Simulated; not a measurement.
How long does RPA@PBE take for C5H15CoO6?

C5H15CoO6 has 27 atoms, and is taken here with a charge of +2 and with spin multiplicity 3, which need not be its ground state. A run at the RPA@PBE/def2-TZVP level (476 basis functions) took 26 s, on one NVIDIA H100 GPU and 2 threads of an AMD EPYC 7R13 (Zen 3), building on an earlier run. Every run below took under a minute.

Neighbour distances include: Co–O 1.83 to 2.11 Å, C–O 1.29 Å, C–C 1.41 to 1.49 Å, O–H 0.97 Å. Single points, computed with an electronic-structure code. Settings: def2-TZVP (476 functions); unrestricted; no search from other starts; started from an earlier run. Hardware for each run: one NVIDIA H100 GPU and 2 threads of an AMD EPYC 7R13 (Zen 3).

Method     Energy (hartree)  Correlation energy (hartree)  Wall time  Notes
PBE-D4     −2032.54601       –                             12 s       density fitting
r²SCAN-D4  −2033.16057       –                             15 s       density fitting
HF         −2028.45418       –                             18 s       density fitting
HSE06-D4   −2032.50072       –                             21 s       density fitting
PBE0-D4    −2032.53877       –                             12 s       density fitting
ωB97M-V    −2033.15133       –                             24 s       density fitting
MP2        −2031.16405       −2.70959                      26 s       16 frozen orbitals
RPA@PBE    −2032.52631       −4.39787                      26 s       16 frozen orbitals

No ratio to PBE-D4 is drawn for the higher levels, because of different settings or a start from an earlier run. ⟨S²⟩ of the unrestricted determinant reaches 2.92, against 2.00 for a pure spin state. A busy host probably lengthened these runs.

The RPA@PBE run was launched with:
    dft run in.yaml --threads 2 --pin off --events-out ev --progress --plain --max-ram 32768MiB --backend cuda --devices 0, --max-vram 18GiB

Each time is the wall time of a single run on a shared host, where other jobs can slow it. Other jobs may have used the GPU too. The times of the program are those of a development build of December 2026. The results hold for the settings shown, and need not be converged.
